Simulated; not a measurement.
# The cost of calculations on IrAgO2

The system is a crystal of composition IrAgO2. A run at the HSE06 level (4 atoms, 6×6×6 k mesh) needed 79 s, on 2 threads of an Arm Neoverse V1.

Cell: 4 atoms, space group R-3m, edges of 6.505 Å, angles of 28.3°, 13.69 Å³ per atom. Single points with forces, stress, populations and fields on a grid, run with an electronic-structure code. Settings: no spin polarisation. Each run used 2 threads of an Arm Neoverse V1.
- PBE (plane waves to 420 eV with PAW; 12×12×12 mesh; also bands on a path, DOS and Bader charges): 51 s; gap 0.35 eV, pressure 0.0 GPa, largest force 0.000 eV/Å
- r²SCAN (plane waves to 500 eV with PAW; 12×12×12 mesh): 26 s; gap 0.51 eV, pressure −4.4 GPa, largest force 0.063 eV/Å
- HSE06 (plane waves to 420 eV with PAW; 6×6×6 mesh): 79 s; gap 1.25 eV, pressure −5.5 GPa, largest force 0.076 eV/Å

No ratio to PBE is drawn for r²SCAN or HSE06, since the runs differ in settings.

The HSE06 run was launched with `dft run input.yaml --threads 2 --pin off --max-ram 2662MiB --backend cpu --events-out ev --progress --plain --runs-dir out`.

Times are wall-clock times, each measured once on a shared host, where other jobs can slow it. The times of the program are those of a development build of December 2026. Gaps are read on the k mesh, which can miss the band edges. The results hold for the settings shown, and need not be converged.
